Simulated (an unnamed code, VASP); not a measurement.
# The cost of calculations on GaS

The system is a crystal of composition GaS. A run at the r²SCAN level (2 atoms, 10×10×10 k mesh) needed 79 s in VASP, with 1 MPI rank on an Intel Xeon Platinum 8488C (Sapphire Rapids).

Starting cell: 2 atoms, space group F-43m, edges of 4.097 Å, angles of 60°, 24.32 Å³ per atom. Relaxation of cell and atoms, computed with the unnamed code. Settings: plane waves to 420 eV with PAW; a 12×12×12 k mesh; no spin polarisation; PBEsol. Result: relaxed volume 24.28 Å³/atom, no gap.

Another cell: 2 atoms, space group F-43m, edges of 3.961 Å, angles of 60°, 21.97 Å³ per atom. Single point, computed with VASP 6.6.1. Settings: plane waves to 520 eV with PAW (Ga_d, S); a 10×10×10 k mesh; no spin polarisation. r²SCAN took 79 s with 1 MPI rank on an Intel Xeon Platinum 8488C (Sapphire Rapids). Result: no gap, pressure 6.2 GPa.

The time of r²SCAN includes a first step with PBE, which took 17 s.

Each step of the r²SCAN run was launched with `mpirun -np 1 vasp_std > vasp.out`.

Times are wall-clock times, each measured once on a shared host, where other jobs can slow it. The results hold for the settings shown, and need not be converged.
